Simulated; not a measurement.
# What MP2 and CCSD(T) cost for C3H6GaNO

C3H6GaNO (SMILES N#C[CH2][GaH][CH2]O) has 12 atoms, and is taken here as neutral and with spin multiplicity 1. A run at the CCSD(T)/def2-SVP level (132 basis functions) finished in 25 s, on 2 threads of an Intel Xeon Platinum 8375C (Ice Lake).

Neighbour distances include: Ga–C 2.01 to 2.02 Å, C–O 1.42 Å, C–N 1.16 Å, C–C 1.45 Å. Single points, run with an electronic-structure code. Each run used 2 threads of an Intel Xeon Platinum 8375C (Ice Lake).
- MP2 (def2-TZVPP, 287 functions; 14 frozen orbitals): 10 s; energy −2170.86952 hartree, correlation energy −1.14992 hartree
- CCSD(T) (def2-SVP, 132 functions; 14 frozen orbitals): 25 s; energy −2170.20272 hartree, correlation energy −1.02158 hartree

No ratio is drawn from the two times, since the runs differ in settings.

The CCSD(T)/def2-SVP run was launched with `dft run input.yaml --threads 2 --pin off --max-ram 5220MiB --events-out events.jsonl --progress --plain --runs-dir runs`.

Times are wall-clock times, each measured once on a shared host, where other jobs can slow it. The times of the program are those of a development build of December 2026. Unless noted, its times include a search for a lower state from other starts. Results belong to these settings; their convergence is not shown here.
